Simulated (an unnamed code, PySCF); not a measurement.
# What B97-D and PBE0 cost for C3H2ClN2

C3H2ClN2 (SMILES Clc1cn[n-]c1) has 8 atoms, and is taken here with a charge of −1 and with spin multiplicity 1. An NMR calculation at the PBE0/pcSseg-1 level (119 basis functions) took 8.3 s in PySCF, on 1 thread of an Intel Xeon 6975P-C (Granite Rapids).

Neighbour distances include: C–Cl 1.75 Å, N–N 1.34 Å, C–N 1.33 Å, C–C 1.39 Å. NMR calculations, computed with PySCF 2.14.0 (with in-house routines). Settings: density fitting.

| Method | Basis | Mean C shielding (ppm) | Mean H shielding (ppm) | HOMO–LUMO gap (eV) | Wall time | Hardware | Notes |
| --- | --- | --- | --- | --- | --- | --- | --- |
| B97-D | def2-TZVP (204 functions) | 65.5 | 24.95 | 4.71 | 26 s | 1 thread, Arm Neoverse V1 |  |
| BHandHLYP | 3-21G (62 functions) | 96.1 | 26.73 | 9.84 | 2.9 s | 1 thread, Intel Xeon 6975P-C (Granite Rapids) | also field gradients |
| PBE0 | pcSseg-1 (119 functions) | 61.6 | 24.68 | 7.34 | 8.3 s | 1 thread, Intel Xeon 6975P-C (Granite Rapids) | also field gradients and fields on a grid |

No ratio to B97-D/def2-TZVP is drawn for BHandHLYP/3-21G or PBE0/pcSseg-1, since the runs differ in hardware and settings.

Neighbour distances include: C–Cl 1.75 Å, N–N 1.34 Å, C–N 1.33 Å, C–C 1.39 Å. Single point, run with the unnamed code. Settings: def2-SVPD (143 functions); no search from other starts; r²SCAN-D4 on 4 threads of an Arm Neoverse V1. Result: energy −684.78826 hartree.

The r²SCAN-D4/def2-SVPD run was launched with `dft run input.yaml --threads 4 --pin off --max-ram 7830MiB --events-out events.jsonl --progress --plain --runs-dir runs`.

Each time is the wall time of a single run on a shared host, where other jobs can slow it. The results hold for the settings shown, and need not be converged.
